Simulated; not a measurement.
# La2H2O4 at 6 levels of theory: results, times and hardware

La2H2O4 has 8 atoms, and is taken here as neutral and with spin multiplicity 1. A run at the CCSD(T)/def2-SVP level (130 basis functions) needed 35 s, on 4 threads of an Arm Neoverse V2, building on an earlier run. Every run below took under a minute.

Neighbour distances include: La–La 3.58 Å, La–O 2.11 to 2.47 Å, O–O 1.47 Å, La–H 2.74 to 2.93 Å. Single points, run with an electronic-structure code. Settings: no search from other starts; core potential; started from an earlier run. Each run used 4 threads of an Arm Neoverse V2.

| Method | Basis | Energy (hartree) | Correlation energy (hartree) | HOMO–LUMO gap (eV) | Dipole (D) | Wall time | Notes |
| --- | --- | --- | --- | --- | --- | --- | --- |
| LDA | def2-TZVP (216 functions) | −363.23279 | – | 1.04 | – | 1.8 s |  |
| PBE-D4 | def2-TZVP (216 functions) | −365.23119 | – | 1.09 | 7.07 | 3.8 s | also forces |
| r²SCAN-D4 | def2-TZVP (216 functions) | −365.36632 | – | 1.30 | – | 6.5 s |  |
| B3LYP-D4 | def2-TZVP (216 functions) | −365.51093 | – | 1.79 | – | 4.3 s |  |
| PBE0-D4 | def2-TZVP (216 functions) | −365.15109 | – | 2.06 | – | 4.7 s |  |
| CCSD(T) | def2-SVP (130 functions) | −363.87905 | −1.17917 | – | – | 35 s | 4 frozen orbitals |

No ratio to PBE-D4/def2-TZVP is drawn for the higher levels, since the runs differ in settings.

The CCSD(T)/def2-SVP run was launched with `dft run in.yaml --threads 4 --pin off --events-out ev --progress --plain --max-ram 4787MiB`.

Times are wall-clock times, each measured once on a host shared with other jobs, which makes it rough. The program was a development build of December 2026, and later builds may differ in speed. Results belong to these settings; their convergence is not shown here.
